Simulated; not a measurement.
# What r²SCAN and B2PLYP cost for C4H6F8O3Ru

C4H6F8O3Ru (SMILES [OH2]->[Ru]1(<-[OH2])(<-[OH2])[C](F)(F)C(F)(F)C(F)(F)[C]1(F)F) has 22 atoms, and is taken here as neutral and with spin multiplicity 1. A run at the B2PLYP/def2-TZVP level (541 basis functions) took 47 s, on 8 threads of an Intel Xeon Platinum 8259CL (Cascade Lake). Every run below took under a minute.

Neighbour distances include: Ru–O 2.15 to 2.32 Å, Ru–C 1.92 to 1.95 Å, C–F 1.35 to 1.44 Å, C–C 1.54 to 1.55 Å. Single points, run with an electronic-structure code. Settings: def2-TZVP (541 functions); core potential.

| Method | Energy (hartree) | Wall time | Hardware | Notes |
| --- | --- | --- | --- | --- |
| PBE0-D4 | −1274.74954 | 9.6 s | 8 threads, Intel Xeon 6975P-C (Granite Rapids) |  |
| B2PLYP | −1275.07928 | 47 s | 8 threads, Intel Xeon Platinum 8259CL (Cascade Lake) | 15 frozen orbitals; no search from other starts |

No ratio is drawn from the two times, since the runs differ in hardware and settings.

Another geometry was used too. Neighbour distances include: Ru–O 2.24 to 2.27 Å, Ru–C 1.98 to 1.99 Å, C–F 1.34 to 1.38 Å, C–C 1.54 to 1.55 Å. Single point, computed with an electronic-structure code. Settings: def2-SVP (271 functions); no search from other starts; core potential. r²SCAN-D4 took 2.2 s on 8 threads of an Intel Xeon 6975P-C (Granite Rapids). Result: energy −1273.99619 hartree, HOMO–LUMO gap 2.84 eV.

The B2PLYP/def2-TZVP run was launched with `dft run input.yaml --threads 8 --pin off --max-ram 27840MiB --events-out events.jsonl --progress --plain --runs-dir runs`.

Each time is the wall time of a single run on a shared host, where other jobs can slow it. The times of the program are those of a development build of December 2026. Unless noted, its times include a search for a lower state from other starts. Results belong to these settings; their convergence is not shown here.
